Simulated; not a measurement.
# KZnBH4Cl2: results and run times by method

The system is a crystal of composition KZnBH4Cl2. A run at the r²SCAN level (18 atoms, 5×5×4 k mesh) took 99 s, on 1 thread of an Arm Neoverse V2. Every run below took under five minutes.

Cell: 18 atoms, space group P2_1/m, edges of 6.880, 6.185 and 8.046 Å, angles of 90°, 101.4° and 90°, 18.65 Å³ per atom. Single points with forces and stress, computed with an electronic-structure code. Settings: no spin polarisation.

| Method | Basis | k mesh | Gap (eV) | Pressure (GPa) | Largest force (eV/Å) | Wall time | Hardware | Notes |
| --- | --- | --- | --- | --- | --- | --- | --- | --- |
| PBE-D3(BJ) | PAW, 420 eV | 4×4×2 | 4.87 | −1.0 | 0.235 | 18 s | 4 threads, Intel Xeon at 2.5 GHz (Skylake/Cascade Lake) |  |
| r²SCAN | PAW, 500 eV | 5×5×4 | 5.51 | −1.2 | 0.270 | 99 s | 1 thread, Arm Neoverse V2 | also populations and field gradients |

No ratio is drawn from the two times, since the runs differ in hardware and settings.

The r²SCAN run was launched with `dft run input.yaml --threads 1 --pin off --max-ram 2560MiB --backend cpu --events-out ev --progress --plain --runs-dir out`.

Times are wall-clock times, each measured once on a shared host, where other jobs can slow it. The program was a development build of December 2026, and later builds may differ in speed. Gaps are read on the k mesh, which can miss the band edges. Results belong to these settings; their convergence is not shown here.
